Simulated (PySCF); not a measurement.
# How long does PBE0 take for C5H10BCl?

C5H10BCl (SMILES ClB1CCCCC1) has 17 atoms, and is taken here as neutral and with spin multiplicity 1. A TDDFT calculation at the PBE0/def2-SVPD level (227 basis functions) needed 55 s in PySCF, on 1 thread of an Arm Neoverse N1. Every run below took under a minute.

Neighbour distances: B–Cl 1.71 Å, C–C 1.53 to 1.54 Å, B–C 1.58 Å, C–H 1.09 to 1.10 Å. TDDFT calculations with polarisability, computed with PySCF 2.14.0 (with in-house routines). Settings: def2-SVPD (227 functions); density fitting. Each one ran with 1 thread of an Arm Neoverse N1.

| Method | Lowest singlet excitation (eV) | HOMO–LUMO gap (eV) | Wall time | Notes |
| --- | --- | --- | --- | --- |
| OLYP | 4.86 | 4.78 | 43 s | 6 singlets; continuum solvent, dimethylsulfoxide |
| PBE0 | 5.24 | 6.92 | 55 s | 6 singlets and 2 triplets |

No ratio is drawn from the two times, since the runs differ in settings.

Each time is the wall time of a single run on a host shared with other jobs, which makes it rough. Results belong to these settings; their convergence is not shown here.
